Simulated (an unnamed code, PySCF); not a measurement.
# Si4H9OF at 4 levels of theory: results, times and hardware

Si4H9OF (SMILES F[SiH2][SiH]([SiH3])O[SiH3]) has 15 atoms, and is taken here as neutral and with spin multiplicity 1. A run at the CCSD(T)/def2-SVP level (145 basis functions) took 20 s in the unnamed code, on 4 threads of an Arm Neoverse V1.

Neighbour distances: Si–Si 2.36 Å, Si–F 1.65 Å, Si–O 1.68 to 1.69 Å, Si–H 1.50 to 1.51 Å. Single points, computed with the unnamed code. Each run used 4 threads of an Arm Neoverse V1.

| Method | Basis | Energy (hartree) | Correlation energy (hartree) | Wall time | Notes |
| --- | --- | --- | --- | --- | --- |
| MP2 | def2-TZVPP (356 functions) | −1336.51553 | −0.98106 | 9.9 s | 22 frozen orbitals |
| CCSD(T) | def2-SVP (145 functions) | −1335.74974 | −0.86318 | 20 s | 22 frozen orbitals |

No cost ratio is given, since the runs differ in settings.

Another geometry was used too. Neighbour distances: Si–Si 2.30 to 2.32 Å, Si–F 1.62 Å, Si–O 1.61 to 1.64 Å, Si–H 1.46 to 1.48 Å. NMR calculation with field gradients and fields on a grid, run with PySCF 2.14.0 (with in-house routines). Settings: pcSseg-1 (175 functions); density fitting; PBE0. Result: mean H shielding 26.88 ppm, HOMO–LUMO gap 6.44 eV.

Another geometry was used too. Neighbour distances: Si–Si 2.31 to 2.32 Å, Si–F 1.62 Å, Si–O 1.61 to 1.64 Å, Si–H 1.46 to 1.48 Å. Single point, run with the unnamed code. Settings: def2-SVP (145 functions); no search from other starts. r²SCAN-D4 took 2.2 s on 4 threads of an Arm Neoverse V1. Result: energy −1337.85453 hartree.

The CCSD(T)/def2-SVP run was launched with `dft run input.yaml --threads 4 --pin off --max-ram 7830MiB --events-out events.jsonl --progress --plain --runs-dir runs`.

Times are wall-clock times, each measured once on a shared host, where other jobs can slow it. The times of the unnamed code are those of a development build of December 2026. Unless noted, its times include a search for a lower state from other starts. The results hold for the settings shown, and need not be converged.
